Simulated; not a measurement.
# The cost of calculations on C2H6MoO2

C2H6MoO2 has 11 atoms, and is taken here as neutral and with spin multiplicity 3, which need not be its ground state. A run at the CCSD(T)/def2-SVP level (117 basis functions) needed 2.4 min, on 2 threads of an Arm Neoverse V2.

Neighbour distances include: Mo–O 1.67 to 2.24 Å, Mo–C 1.85 to 2.15 Å, Mo–H 1.72 Å, O–H 0.96 to 0.97 Å. Single points, run with an electronic-structure code. Settings: unrestricted; core potential. Each one ran with 2 threads of an Arm Neoverse V2.
- MP2 (def2-TZVPP, 264 functions; 4 frozen orbitals): 58 s; energy −297.78858 hartree, correlation energy −1.34408 hartree
- CCSD(T) (def2-SVP, 117 functions; 4 frozen orbitals): 2.4 min; energy −297.22102 hartree, correlation energy −1.08720 hartree

No cost ratio is given, since the runs differ in settings. ⟨S²⟩ of the unrestricted determinant reaches 2.70, against 2.00 for a pure spin state. The T1 diagnostic reaches 0.046, so coupled cluster is less dependable here than usual.

The CCSD(T)/def2-SVP run was launched with `dft run input.yaml --threads 2 --pin off --max-ram 5220MiB --events-out events.jsonl --progress --plain --runs-dir runs`.

Each time is the wall time of a single run on a shared host, where other jobs can slow it. The program was a development build of December 2026, and later builds may differ in speed. Unless noted, its times include a search for a lower state from other starts. The results hold for the settings shown, and need not be converged.
